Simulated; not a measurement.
# The cost of calculations on C2H6AlFS

C2H6AlFS has 11 atoms, and is taken here as neutral and with spin multiplicity 1. A run at the CCSD(T)/def2-SVP level (108 basis functions) finished in 9.3 s, on 2 threads of an Intel Xeon Platinum 8259CL (Cascade Lake). Every run below took under a minute.

Neighbour distances include: Al–S 2.56 Å, C–S 1.91 Å, Al–F 1.68 Å, Al–C 1.95 Å. Single points, computed with an electronic-structure code. Each run used 2 threads of an Intel Xeon Platinum 8259CL (Cascade Lake).
- MP2 (def2-TZVPP, 261 functions; 13 frozen orbitals): 9.9 s; energy −819.14911 hartree, correlation energy −0.86206 hartree
- CCSD(T) (def2-SVP, 108 functions; 13 frozen orbitals): 9.3 s; energy −818.59172 hartree, correlation energy −0.74254 hartree

No ratio is drawn from the two times, since the runs differ in settings.

Another geometry was used too. Neighbour distances include: Al–S 2.44 Å, C–S 1.91 Å, Al–F 1.65 Å, Al–C 2.01 Å. Single point, run with an electronic-structure code. Settings: def2-SVP (108 functions); no search from other starts. r²SCAN-D4 took 2.5 s on 2 threads of an Intel Xeon Platinum 8259CL (Cascade Lake). Result: energy −819.87547 hartree, HOMO–LUMO gap 5.55 eV.

The CCSD(T)/def2-SVP run was launched with `dft run input.yaml --threads 2 --pin off --max-ram 5220MiB --events-out events.jsonl --progress --plain --runs-dir runs`.

Times are wall-clock times, each measured once on a host shared with other jobs, which makes it rough. The program was a development build of December 2026, and later builds may differ in speed. Unless noted, its times include a search for a lower state from other starts. The results hold for the settings shown, and need not be converged.
